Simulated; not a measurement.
# The cost of calculations on C7H6F2

C7H6F2 (SMILES Cc1ccc(F)cc1F) has 15 atoms, and is taken here as neutral and with spin multiplicity 1. A run at the CCSD(T)/def2-SVP level (156 basis functions) took 66 s, on 4 threads of an Arm Neoverse V1. Every run below took under five minutes.

Neighbour distances: C–F 1.34 Å, C–C 1.39 to 1.51 Å, C–H 1.09 to 1.10 Å. Single points, computed with an electronic-structure code. Hardware for each run: 4 threads of an Arm Neoverse V1.
- PBE0 (def2-SVPD, 234 functions; also forces): 7.5 s; energy −469.21148 hartree, HOMO–LUMO gap 6.45 eV, dipole 1.79 D
- MP2 (def2-TZVPP, 363 functions; 9 frozen orbitals): 14 s; energy −469.22721 hartree, correlation energy −1.60155 hartree
- CCSD(T) (def2-SVP, 156 functions; 9 frozen orbitals): 66 s; energy −468.45644 hartree, correlation energy −1.37298 hartree

No ratio to PBE0/def2-SVPD is drawn for MP2/def2-TZVPP or CCSD(T)/def2-SVP, since the runs differ in settings.

Another geometry was used too. Neighbour distances: C–F 1.35 Å, C–C 1.38 to 1.50 Å, C–H 1.08 to 1.09 Å. Single point, run with an electronic-structure code. Settings: def2-SVP (156 functions); no search from other starts. r²SCAN-D4 took 2.2 s on 4 threads of an Arm Neoverse V1. Result: energy −469.44957 hartree.

The CCSD(T)/def2-SVP run was launched with `dft run input.yaml --threads 4 --pin off --max-ram 7830MiB --events-out events.jsonl --progress --plain --runs-dir runs`.

Each time is the wall time of a single run on a shared host, where other jobs can slow it. The program was a development build of December 2026, and later builds may differ in speed. Unless noted, its times include a search for a lower state from other starts. Results belong to these settings; their convergence is not shown here.
